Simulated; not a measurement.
# B2SiH5F at 2 levels of theory: results, times and hardware

B2SiH5F (SMILES B[BH2-][SiH+]F) has 9 atoms, and is taken here as neutral and with spin multiplicity 1. A run at the r²SCAN-D4/def2-SVP level (85 basis functions) finished in 1.3 s, on 2 threads of an Arm Neoverse V1. Every run below took under ten seconds.

Neighbour distances include: Si–F 1.63 Å, B–Si 1.90 Å, B–B 1.69 Å, Si–H 1.47 Å. Single points, run with an electronic-structure code. Each one ran with 2 threads of an Arm Neoverse V1.

| Method | Basis | Energy (hartree) | Wall time | Notes |
| --- | --- | --- | --- | --- |
| r²SCAN-D4 | def2-SVP (85 functions) | −441.68126 | 1.3 s | no search from other starts |
| HF | STO-3G (29 functions) | −435.22092 | 0.10 s |  |

No cost ratio is given, since the runs differ in settings.

The r²SCAN-D4/def2-SVP run was launched with `dft run input.yaml --threads 2 --pin off --max-ram 4350MiB --events-out events.jsonl --progress --plain --runs-dir runs`.

Times are wall-clock times, each measured once on a host shared with other jobs, which makes it rough. The times of the program are those of a development build of December 2026. Unless noted, its times include a search for a lower state from other starts. Results belong to these settings; their convergence is not shown here.
